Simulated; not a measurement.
# What PBEsol and HSE06 cost for Cu32HO16

The system is a supercell of composition Cu32HO16. A run at the HSE06 level (49 atoms, 1×1×1 shifted k mesh) needed 30 s, on one NVIDIA GB200 GPU and 8 threads of an Arm Neoverse V2. Every run below took under a minute.

Cell: 49 atoms, edges of 8.445 Å, angles of 90°, 12.29 Å³ per atom. Single point with forces, populations and analysis of states, run with an electronic-structure code. Settings: plane waves to 420 eV with PAW; a 1×1×1 shifted k mesh; spin-polarised; symmetry off. HSE06 took 30 s on one NVIDIA GB200 GPU and 8 threads of an Arm Neoverse V2. Result: gap 1.53 eV, largest force 0.102 eV/Å, net moment 1.00 μB.

At one k point in this cell, the results of HSE06 may be off.

Starting cell: 49 atoms, edges of 8.445 Å, angles of 90°, 12.29 Å³ per atom. Its atoms' positions may differ from those above. Relaxation of the atoms, run with an electronic-structure code. Further output: populations. Settings: plane waves to 420 eV with PAW; a 1×1×1 shifted k mesh; spin-polarised; symmetry off. PBEsol took 8.9 s on one NVIDIA GB200 GPU and 8 threads of an Arm Neoverse V2. Result: gap 0.25 eV, net moment 1.00 μB.

The HSE06 run was launched with `dft run in.yaml --threads 8 --pin off --max-ram 118750MiB --runs-dir r --events-out ev --progress --plain --backend cuda --devices 0, --max-vram 170GiB`.

Each time is the wall time of a single run on a shared host, where other jobs can slow it. Other jobs may have used the GPU too. The times of the program are those of a development build of December 2026. With spin, its times can include a search for a lower state. Gaps lie between the cell's highest filled and lowest empty level on the k mesh. The 1×1×1 mesh is coarse, and a denser one would cost more. Results belong to these settings; their convergence is not shown here.
